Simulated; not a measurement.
# Mg2SeO: results and run times by method

The system is a crystal of composition Mg2SeO. A run at the G₀W₀@PBE level (4 atoms, 6×6×2 k mesh) took 4.8 min, on 2 threads of an Arm Neoverse V1.

Cell: 4 atoms, space group P3m1, edges of 3.724, 3.724 and 6.128 Å, angles of 90°, 90° and 120°, 18.40 Å³ per atom. Single points, run with an electronic-structure code. Settings: no spin polarisation.

| Method | Basis | k mesh | Gap (eV) | Pressure (GPa) | Largest force (eV/Å) | Wall time | Hardware | Notes |
| --- | --- | --- | --- | --- | --- | --- | --- | --- |
| PBE | PAW, 420 eV | 12×12×4 | 0.50 | 1.9 | 0.153 | 6.4 s | 2 threads, Arm Neoverse V2 | also forces, stress and bands on a path |
| r²SCAN | PAW, 500 eV | 6×6×4 | 1.02 | 0.0 | 0.002 | 4.6 s | 2 threads, Arm Neoverse V2 | also forces and stress |
| HSE06 | PAW, 420 eV | 6×6×2 | 1.43 | 0.0 | 0.071 | 29 s | 4 threads, Arm Neoverse N1 | also forces and stress |
| G₀W₀@HSE06 | PAW, 420 eV | 6×6×2 | 2.57 | – | – | 6.6 min | 2 threads, Arm Neoverse V1 | 276 empty bands; screening to 140 eV; contour deformation |
| G₀W₀@PBE | PAW, 420 eV | 6×6×2 | 1.90 | – | – | 4.8 min | 2 threads, Arm Neoverse V1 | 276 empty bands; screening to 140 eV; plasmon pole |

No ratio to PBE is drawn for the higher levels, since the runs differ in hardware or settings. The 2.57 eV of G₀W₀@HSE06 is a quasiparticle gap; its starting point has 1.43 eV.

The G₀W₀@PBE run was launched with `dft run input.yaml --threads 2 --pin off --max-ram 3686MiB --backend cpu --events-out ev --progress --plain --runs-dir out`.

Each time is the wall time of a single run on a shared host, where other jobs can slow it. The times of the program are those of a development build of December 2026. Gaps are read on the k mesh, which can miss the band edges. Results belong to these settings; their convergence is not shown here.
